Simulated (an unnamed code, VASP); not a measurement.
# How long does HSE06 take for CuBiSeO?

The system is a crystal of composition CuBiSeO. A run at the HSE06 level (8 atoms, 4×4×2 k mesh) needed 1.8 min in the unnamed code, on 4 threads of an Arm Neoverse V1.

Cell: 8 atoms, space group P4/nmm, edges of 3.916, 3.916 and 9.031 Å, angles of 90°, 17.31 Å³ per atom. Single points with forces, stress and bands on a path, computed with the unnamed code. Settings: no spin polarisation. Each one ran with 4 threads of an Arm Neoverse V1.
- PBE (plane waves to 420 eV with PAW; 6×6×4 mesh): 11 s; gap 0.28 eV, pressure 2.9 GPa, largest force 0.396 eV/Å
- r²SCAN (plane waves to 500 eV with PAW; 6×6×4 mesh): 15 s; gap 0.57 eV, pressure 0.0 GPa, largest force 0.001 eV/Å
- HSE06 (plane waves to 420 eV with PAW; 4×4×2 mesh): 1.8 min; gap 1.18 eV, pressure −0.2 GPa, largest force 0.293 eV/Å
- PBE0 (plane waves to 420 eV with PAW; 4×4×2 mesh; also fields on a grid): 1.8 min; gap 1.84 eV, pressure −0.3 GPa, largest force 0.298 eV/Å

No ratio to PBE is drawn for r²SCAN, HSE06 or PBE0, since the runs differ in settings.

Starting cell: 8 atoms, space group P4/nmm, edges of 3.950, 3.950 and 9.068 Å, angles of 90°, 17.68 Å³ per atom. Relaxations of cell and atoms, run with VASP 6.6.1. Settings: plane waves to 600 eV with PAW (Bi_d, Cu, O, Se); an 8×8×4 k mesh; no spin polarisation.
- PBEsol: relaxed volume 16.90 Å³/atom, gap 0.33 eV
- r²SCAN: relaxed volume 17.34 Å³/atom, gap 0.59 eV

The cell relaxes to 17.34 Å³ per atom with r²SCAN, against 16.90 with PBEsol.

The HSE06 run was launched with `dft run input.yaml --threads 4 --pin off --max-ram 9216MiB --backend cpu --events-out ev --progress --plain --runs-dir out`.

Each time is the wall time of a single run on a shared host, where other jobs can slow it. The unnamed code was a development build of December 2026, and later builds may differ in speed. Gaps are read on the k mesh, which can miss the band edges. The results hold for the settings shown, and need not be converged.
